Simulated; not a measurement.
# CHBFN: results and run times by method

CHBFN (SMILES N#CBF) has 5 atoms, and is taken here as neutral and with spin multiplicity 3, which need not be its ground state. A run at the PBE0/def2-TZVPD level (160 basis functions) finished in 20 s, on 1 thread of an Arm Neoverse V1. Every run below took under a minute.

Neighbour distances: B–F 1.32 Å, C–N 1.17 Å, B–C 1.55 Å, B–H 1.21 Å. Single point, run with an electronic-structure code. Settings: def2-TZVPD (160 functions); unrestricted. PBE0 took 20 s on 1 thread of an Arm Neoverse V1. Result: energy −217.84776 hartree.

Another geometry was used too. Neighbour distances: B–F 1.31 Å, C–N 1.15 Å, B–C 1.53 Å, B–H 1.17 Å. Single point, run with an electronic-structure code. Settings: def2-SVP (61 functions); unrestricted; no search from other starts. r²SCAN-D4 took 3.9 s on 1 thread of an Arm Neoverse V1. Result: energy −217.71268 hartree.

The PBE0/def2-TZVPD run was launched with `dft run input.yaml --threads 1 --pin off --max-ram 2610MiB --events-out events.jsonl --progress --plain --runs-dir runs`.

Each time is the wall time of a single run on a shared host, where other jobs can slow it. The times of the program are those of a development build of December 2026. Unless noted, its times include a search for a lower state from other starts. Results belong to these settings; their convergence is not shown here.
